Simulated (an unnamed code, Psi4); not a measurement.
# AlSiNH7 at 2 levels of theory: results, times and hardware

AlSiNH7 has 10 atoms, and is taken here as neutral and with spin multiplicity 2. A run at the TPSSh-D3(BJ)/def2-SVP level (85 basis functions) needed 38 s in Psi4, on 1 thread of an Intel Xeon Platinum 8259CL (Cascade Lake).

Neighbour distances include: Si–N 1.79 Å, Al–N 2.07 Å, Si–H 1.48 to 1.49 Å, Al–H 1.60 to 1.61 Å. Single point, run with Psi4 1.11. Settings: def2-SVP (85 functions); unrestricted; density fitting. TPSSh-D3(BJ) took 38 s on 1 thread of an Intel Xeon Platinum 8259CL (Cascade Lake). Result: energy −590.70051 hartree, dipole 5.05 D.

Another geometry was used too. Neighbour distances include: Si–N 1.82 Å, Al–N 2.13 Å, Si–H 1.48 to 1.49 Å, Al–H 1.61 Å. Single point, computed with the unnamed code. Settings: def2-SVP (85 functions); unrestricted; HF. Result: energy −589.15383 hartree.

The TPSSh-D3(BJ) run was launched with `psi4 calc.in calc.out -n 1`.

Times are wall-clock times, each measured once on a host shared with other jobs, which makes it rough. The results hold for the settings shown, and need not be converged.
